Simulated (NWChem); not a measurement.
# What HF and PBE0 cost for Si2H2Cl2F

Si2H2Cl2F (SMILES F[SiH](Cl)[SiH]Cl) has 7 atoms, and is taken here as neutral and with spin multiplicity 2. A run at the PBE0/def2-SVP level (96 basis functions) needed 22 s in NWChem, on 1 thread of an Intel Xeon 6975P-C (Granite Rapids). Every run below took under a minute.

Neighbour distances: Si–Cl 2.04 to 2.06 Å, Si–Si 2.33 Å, Si–F 1.59 Å, Si–H 1.48 to 1.49 Å. Single points with forces, run with NWChem 7.3.0. Settings: unrestricted. Hardware for each run: 1 thread of an Intel Xeon 6975P-C (Granite Rapids).

| Method | Basis | Energy (hartree) | Dipole (D) | Wall time | Notes |
| --- | --- | --- | --- | --- | --- |
| HF | def2-SVP (96 functions) | −1597.03598 | 1.28 | 13 s |  |
| B3LYP | 6-31G* (95 functions) | −1600.53403 | 1.03 | 31 s | Cartesian functions |
| PBE0 | def2-SVP (96 functions) | −1599.34808 | 1.10 | 22 s |  |

No ratio to HF/def2-SVP is drawn for B3LYP/6-31G* or PBE0/def2-SVP, since the runs differ in settings.

The PBE0/def2-SVP run was launched with `nwchem work.nw > work.out`.

Each time is the wall time of a single run on a shared host, where other jobs can slow it. The results hold for the settings shown, and need not be converged.
